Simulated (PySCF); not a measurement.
# CH8F2Si3: results and run times by method

CH8F2Si3 (SMILES F[SiH2]C([SiH3])[SiH2]F) has 14 atoms, and is taken here as neutral and with spin multiplicity 1. An NMR calculation at the PBE0/pcSseg-1 level (163 basis functions) needed 19 s in PySCF, on 1 thread of an Arm Neoverse V2. Every run below took under a minute.

Neighbour distances: Si–F 1.61 to 1.62 Å, Si–C 1.89 to 1.91 Å, Si–H 1.45 to 1.47 Å, C–H 1.09 Å. NMR calculation with field gradients, run with PySCF 2.14.0 (with in-house routines). Settings: pcSseg-1 (163 functions); density fitting. PBE0 took 19 s on 1 thread of an Arm Neoverse V2. Result: mean C shielding 188.2 ppm, mean H shielding 27.54 ppm, HOMO–LUMO gap 8.49 eV.

Another geometry was used too. Neighbour distances: Si–F 1.61 Å, Si–C 1.90 to 1.91 Å, Si–H 1.46 to 1.47 Å, C–H 1.09 Å. NMR calculation, computed with PySCF 2.14.0 (with in-house routines). Settings: pcSseg-1 (163 functions); density fitting; continuum solvent, dichloromethane. CAM-B3LYP took 15 s on 1 thread of an AMD EPYC 9R45 (Zen 5). Result: mean C shielding 186.4 ppm, mean H shielding 27.67 ppm, HOMO–LUMO gap 11.34 eV.

Each time is the wall time of a single run on a shared host, where other jobs can slow it. Results belong to these settings; their convergence is not shown here.
